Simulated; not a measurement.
Timings for CH3AlGe: r²SCAN, CCSD(T) and more

CH3AlGe (SMILES [CH]1=[Ge][AlH2-]1) has 6 atoms, and is taken here with a charge of −1 and with spin multiplicity 2. A run at the CCSD(T)/def2-SVPD level (106 basis functions) took 22 s, on 2 threads of an Arm Neoverse V2. Every run below took under a minute.

Neighbour distances include: Al–Ge 2.77 Å, Ge–C 1.83 Å, Al–C 1.94 Å, Al–H 1.62 Å. Single points, run with an electronic-structure code. Settings: unrestricted. Hardware for each run: 2 threads of an Arm Neoverse V2.

Method   Basis                        Energy (hartree)  Correlation energy (hartree)  Wall time  Notes
PBE0     def2-TZVPD (161 functions)   −2358.91405       –                             6.9 s      also forces
MP2      def2-TZVPPD (190 functions)  −2357.35698       −0.47711                      13 s       15 frozen orbitals
CCSD(T)  def2-SVPD (106 functions)    −2356.97025       −0.48069                      22 s       15 frozen orbitals

No ratio to PBE0/def2-TZVPD is drawn for MP2/def2-TZVPPD or CCSD(T)/def2-SVPD, since the runs differ in settings. ⟨S²⟩ of the unrestricted determinant reaches 1.14, against 0.75 for a pure spin state. The T1 diagnostic reaches 0.047, so coupled cluster is less dependable here than usual.

Another geometry was used too. Neighbour distances include: Al–Ge 2.47 Å, Ge–C 1.85 Å, Al–C 1.94 Å, Al–H 1.64 Å. Single point, computed with an electronic-structure code. Settings: def2-SVPD (106 functions); unrestricted; no search from other starts. r²SCAN-D4 took 3.6 s on 2 threads of an Arm Neoverse V2. Result: energy −2358.89542 hartree.

The CCSD(T)/def2-SVPD run was launched with:
    dft run input.yaml --threads 2 --pin off --max-ram 4350MiB --events-out events.jsonl --progress --plain --runs-dir runs

Each time is the wall time of a single run on a host shared with other jobs, which makes it rough. The times of the program are those of a development build of December 2026. Unless noted, its times include a search for a lower state from other starts. The results hold for the settings shown, and need not be converged.
